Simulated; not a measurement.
# Timings for AlSiH4O: PBE, CCSD(T) and more

AlSiH4O has 7 atoms, and is taken here as neutral and with spin multiplicity 2. A run at the CCSD(T)/def2-TZVPP level (171 basis functions) needed 82 s, on 2 threads of an Intel Xeon Platinum 8259CL (Cascade Lake). Every run below took under five minutes.

Neighbour distances include: Al–Si 2.35 Å, Si–O 1.65 Å, Si–H 1.49 Å, Al–H 1.58 Å. Single points, computed with an electronic-structure code. Settings: def2-TZVPP (171 functions); unrestricted. Hardware for each run: 2 threads of an Intel Xeon Platinum 8259CL (Cascade Lake).

| Method | Energy (hartree) | Correlation energy (hartree) | Wall time | Notes |
| --- | --- | --- | --- | --- |
| PBE-D4 | −609.21703 | – | 4.8 s |  |
| r²SCAN-D4 | −609.49400 | – | 7.5 s |  |
| B3LYP-D4 | −609.64035 | – | 5.5 s |  |
| PBE0-D4 | −609.26819 | – | 5.5 s |  |
| ωB97M-V | −609.51015 | – | 15 s |  |
| CCSD(T) | −608.56663 | −0.47731 | 82 s | 11 frozen orbitals |

No ratio to PBE-D4 is drawn for the higher levels, because of different settings or searches for a lower state.

The CCSD(T) run was launched with `dft run in.yaml --threads 2 --pin off --events-out ev --progress --plain --max-ram 4352MiB`.

Times are wall-clock times, each measured once on a host shared with other jobs, which makes it rough. The times of the program are those of a development build of December 2026. Unless noted, its times include a search for a lower state from other starts. The results hold for the settings shown, and need not be converged.
